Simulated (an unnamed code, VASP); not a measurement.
# How long does HSE06 take for Ga2AlAs3?

The system is a crystal of composition Ga2AlAs3. A run at the HSE06 level (6 atoms, 4×4×4 k mesh) finished in 2.7 min in the unnamed code, on 4 threads of an Arm Neoverse V2.

Cell: 6 atoms, space group Imm2, edges of 6.946 Å, angles of 146.4°, 60° and 131.8°, 22.80 Å³ per atom. Single points with forces, stress and bands on a path, computed with the unnamed code. Settings: no spin polarisation. Each one ran with 4 threads of an Arm Neoverse V2.
- PBE (plane waves to 420 eV with PAW; 8×8×8 mesh): 22 s; gap 0.95 eV, pressure 2.5 GPa, largest force 0.057 eV/Å
- r²SCAN (plane waves to 500 eV with PAW; 8×8×8 mesh): 28 s; gap 1.47 eV, pressure 0.0 GPa, largest force 0.003 eV/Å
- HSE06 (plane waves to 420 eV with PAW; 4×4×4 mesh): 2.7 min; gap 1.83 eV, pressure 0.5 GPa, largest force 0.029 eV/Å
- PBE0 (plane waves to 420 eV with PAW; 4×4×4 mesh): 2.7 min; gap 2.43 eV, pressure 0.3 GPa, largest force 0.021 eV/Å

No ratio to PBE is drawn for r²SCAN, HSE06 or PBE0, since the runs differ in settings.

Starting cell: 6 atoms, space group Imm2, edges of 7.030 Å, angles of 146.4°, 60° and 131.8°, 23.64 Å³ per atom. Relaxation of cell and atoms, run with VASP 6.6.1. Settings: plane waves to 550 eV with PAW (Al, As, Ga_d); an 8×8×8 k mesh; no spin polarisation. r²SCAN result: relaxed volume 22.81 Å³/atom, gap 1.45 eV.

r²SCAN includes a first relaxation with PBE.

The HSE06 run was launched with `dft run input.yaml --threads 4 --pin off --max-ram 6451MiB --backend cpu --events-out ev --progress --plain --runs-dir out`.

Times are wall-clock times, each measured once on a host shared with other jobs, which makes it rough. The times of the unnamed code are those of a development build of December 2026. Gaps are read on the k mesh, which can miss the band edges. Results belong to these settings; their convergence is not shown here.
